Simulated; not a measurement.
# C2H8ClGa: results and run times by method

C2H8ClGa has 12 atoms, and is taken here as neutral and with spin multiplicity 1. A geometry optimisation at the PBE0-D4/def2-SVP level (118 basis functions) needed 55 s, on 4 threads of an Arm Neoverse V2. Every run below took under a minute.

Neighbour distances at the start: Ga–C 1.97 Å, Ga–H 1.58 Å, Cl–H 1.34 Å, C–H 1.10 Å. No bond of normal length joins C2H7Ga and HCl, which come within 1.86 Å. Geometry optimisation, computed with an electronic-structure code. Settings: def2-SVP (118 functions). PBE0-D4 took 55 s on 4 threads of an Arm Neoverse V2. Result: energy −2465.12716 hartree, dipole 1.45 D.

Neighbour distances at the start: Ga–C 1.99 Å, Ga–H 1.55 Å, Cl–H 1.31 Å, C–H 1.08 to 1.09 Å. No bond of normal length joins C2H7Ga and HCl, which come within 1.93 Å. Geometry optimisation, computed with an electronic-structure code. Settings: def2-mTZVP (120 functions). HF took 39 s on 2 threads of an Arm Neoverse V1. Result: energy −2463.15386 hartree, dipole 0.94 D.

The PBE0-D4/def2-SVP run was launched with `dft run input.yaml --threads 4 --pin off --max-ram 5120MiB --backend cpu --events-out ev --progress --plain --runs-dir out`.

Times are wall-clock times, each measured once on a shared host, where other jobs can slow it. The program was a development build of December 2026, and later builds may differ in speed. Unless noted, its times include a search for a lower state from other starts. The results hold for the settings shown, and need not be converged.
